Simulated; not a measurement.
# In20: results and run times by method

In20 has 20 atoms, and is taken here with a charge of +1 and with spin multiplicity 2. A run at the MP2/def2-SVP level (520 basis functions) took 82 s, on one NVIDIA H100 GPU and 5 threads of an AMD EPYC 7R13 (Zen 3), building on an earlier run. Every run below took under five minutes.

Neighbour distances: In–In 2.93 to 3.53 Å. Single points, run with an electronic-structure code. Settings: unrestricted; no search from other starts; core potential. Each run used one NVIDIA H100 GPU and 5 threads of an AMD EPYC 7R13 (Zen 3).
- PBE-D4 (def2-TZVP, 1000 functions; density fitting; started from an earlier run; also forces): 27 s; energy −3803.63459 hartree
- r²SCAN-D4 (def2-TZVP, 1000 functions; density fitting; started from an earlier run): 29 s; energy −3804.86890 hartree
- B3LYP-D4 (def2-TZVP, 1000 functions; density fitting; started from an earlier run): 44 s; energy −3804.81542 hartree
- PBE0-D4 (def2-TZVP, 1000 functions; density fitting): 37 s; energy −3803.51054 hartree
- MP2 (def2-SVP, 520 functions; 80 frozen orbitals; started from an earlier run): 82 s; energy −3786.51012 hartree, correlation energy −2.03980 hartree

No ratio to PBE-D4/def2-TZVP is drawn for the higher levels, since the runs differ in settings. ⟨S²⟩ of the unrestricted determinant reaches 1.73, against 0.75 for a pure spin state.

The MP2/def2-SVP run was launched with `dft run in.yaml --threads 5 --pin off --events-out ev --progress --plain --max-ram 66560MiB --backend cuda --devices 0, --max-vram 37GiB`.

Times are wall-clock times, each measured once on a host shared with other jobs, which makes it rough. Other jobs may have used the GPU too. The times of the program are those of a development build of December 2026. The results hold for the settings shown, and need not be converged.
